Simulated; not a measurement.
How long does BCCD(T) take for Ge2O?

Ge2O has 3 atoms, and is taken here as neutral and with spin multiplicity 1. A run at the BCCD(T)/cc-pVDZ level (68 basis functions) needed 27 s, on 1 thread of an Arm Neoverse V2. Every run below took under a minute.

Neighbour distances: Ge–O 1.76 Å. Single points, computed with an electronic-structure code. Settings: cc-pVDZ (68 functions). Each run used 1 thread of an Arm Neoverse V2.

Method   Energy (hartree)  Correlation energy (hartree)  Wall time  Notes
LDA      −4222.30545       –                             11 s       unrestricted
PBE      −4228.45122       –                             27 s       unrestricted
r²SCAN   −4229.08741       –                             51 s       unrestricted; also forces
HF       −4225.52666       –                             8.0 s      unrestricted
B3LYP    −4229.23852       –                             33 s       unrestricted
HSE06    −4228.53487       –                             33 s       unrestricted
PBE0     −4228.53571       –                             21 s       unrestricted; also forces
B2PLYP   −4228.25089       –                             20 s       29 frozen orbitals; unrestricted
MP2      −4225.81355       −0.35746                      0.87 s     29 frozen orbitals; no search from other starts
RPA@PBE  −4225.98261       −0.54525                      33 s       29 frozen orbitals; unrestricted
BCCD(T)  −4225.86091       −0.33425                      27 s       29 frozen orbitals; unrestricted; also forces

No ratio to PBE is drawn for the higher levels, because of different settings or searches for a lower state. ⟨S²⟩ of the unrestricted determinant reaches 1.03, against 0.00 for a pure spin state.

The BCCD(T) run was launched with:
    dft run in.yaml --threads 1 --pin off --events-out ev --progress --plain --max-ram 2393MiB

Times are wall-clock times, each measured once on a shared host, where other jobs can slow it. The program was a development build of December 2026, and later builds may differ in speed. Unless noted, its times include a search for a lower state from other starts. The results hold for the settings shown, and need not be converged.
